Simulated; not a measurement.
# Timings for C5H3NSe2: r²SCAN, CCSD(T) and more

C5H3NSe2 (SMILES C=C1[Se]C=C(C#N)[Se]1) has 11 atoms, and is taken here as neutral and with spin multiplicity 1. A run at the CCSD(T)/def2-SVP level (163 basis functions) needed 81 s, on 4 threads of an Arm Neoverse V1.

Neighbour distances: C–Se 1.87 to 1.93 Å, C–N 1.18 Å, C–C 1.35 to 1.42 Å, C–H 1.10 Å. Single points, computed with an electronic-structure code. Each one ran with 4 threads of an Arm Neoverse V1.
- MP2 (def2-TZVPP, 324 functions; 24 frozen orbitals): 16 s; energy −5046.74710 hartree, correlation energy −1.51276 hartree
- CCSD(T) (def2-SVP, 163 functions; 24 frozen orbitals): 81 s; energy −5045.70490 hartree, correlation energy −1.34672 hartree

No ratio is drawn from the two times, since the runs differ in settings.

Another geometry was used too. Neighbour distances: C–Se 1.86 to 1.92 Å, C–N 1.15 Å, C–C 1.33 to 1.40 Å, C–H 1.08 Å. Single point, computed with an electronic-structure code. Settings: def2-SVP (163 functions); no search from other starts. r²SCAN-D4 took 2.8 s on 4 threads of an Arm Neoverse V1. Result: energy −5049.21015 hartree.

The CCSD(T)/def2-SVP run was launched with `dft run input.yaml --threads 4 --pin off --max-ram 7830MiB --events-out events.jsonl --progress --plain --runs-dir runs`.

Each time is the wall time of a single run on a host shared with other jobs, which makes it rough. The times of the program are those of a development build of December 2026. Unless noted, its times include a search for a lower state from other starts. The results hold for the settings shown, and need not be converged.
